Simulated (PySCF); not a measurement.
# How long does PBE0 take for C2H7BP2?

C2H7BP2 (SMILES C=CB(P)P) has 12 atoms, and is taken here as neutral and with spin multiplicity 1. A run at the PBE0/def2-SVP level (113 basis functions) finished in 54 s in PySCF, on 1 thread of an Intel Xeon at 2.7 GHz. Every run below took under five minutes.

Neighbour distances include: B–P 1.89 Å, C–C 1.33 Å, B–C 1.55 Å, P–H 1.38 Å. Single points with forces, computed with PySCF 2.14.0. Hardware for each run: 1 thread of an Intel Xeon at 2.7 GHz.
- PBE (6-31+G*, 112 functions): 67 s; energy −787.42572 hartree, HOMO–LUMO gap 2.96 eV, dipole 1.81 D
- HF (def2-SVP, 113 functions): 15 s; energy −785.65574 hartree, HOMO–LUMO gap 10.84 eV, dipole 2.00 D
- B3LYP (6-31G*, 97 functions; Cartesian functions): 56 s; energy −787.94849 hartree, HOMO–LUMO gap 4.59 eV, dipole 2.01 D
- PBE0 (def2-SVP, 113 functions): 54 s; energy −787.26421 hartree, HOMO–LUMO gap 4.86 eV, dipole 1.78 D
- ωB97X (def2-SVP, 113 functions): 77 s; energy −787.62148 hartree, HOMO–LUMO gap 9.23 eV, dipole 1.88 D

On like hardware and at like settings, PBE0/def2-SVP took about 3.6 times as long as HF/def2-SVP. No ratio to HF/def2-SVP is drawn for B3LYP/6-31G*, since the runs differ in settings.

The PBE0/def2-SVP run was launched with `OMP_NUM_THREADS=1 python job.py`.

Times are wall-clock times, each measured once on a host shared with other jobs, which makes it rough. Results belong to these settings; their convergence is not shown here.
